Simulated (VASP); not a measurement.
In2GaSbAs2 at 2 levels of theory: results, times and hardware

The system is an interface cell of composition In2GaSbAs2. A run at the HSE06 level (6 atoms, 4×4×2 k mesh) took 48 min in VASP, with 1 MPI rank on an Intel Xeon.

Cell: 6 atoms, edges of 4.304, 4.304 and 10.621 Å, angles of 90°, 90° and 120°. Single points with forces and stress, run with VASP 6.6.1. Settings: plane waves to 400 eV with PAW (As, Ga_d, In_d, Sb); no spin polarisation.

Method  k mesh  Gap (eV)  Largest force (eV/Å)  Wall time  Hardware                                         Notes
PBEsol  6×6×3   none      0.014                 34 s       1 MPI rank, Intel Xeon 6975P-C (Granite Rapids)  also fields on a grid
HSE06   4×4×2   none      0.050                 48 min     1 MPI rank, Intel Xeon

No cost ratio is given, since the runs differ in hardware and settings. The time of HSE06 includes a first step with PBE, which took 26 s.

Each step of the HSE06 run was launched with:
    mpirun -np 1 vasp_std > vasp.out

Times are wall-clock times, each measured once on a shared host, where other jobs can slow it. Results belong to these settings; their convergence is not shown here.
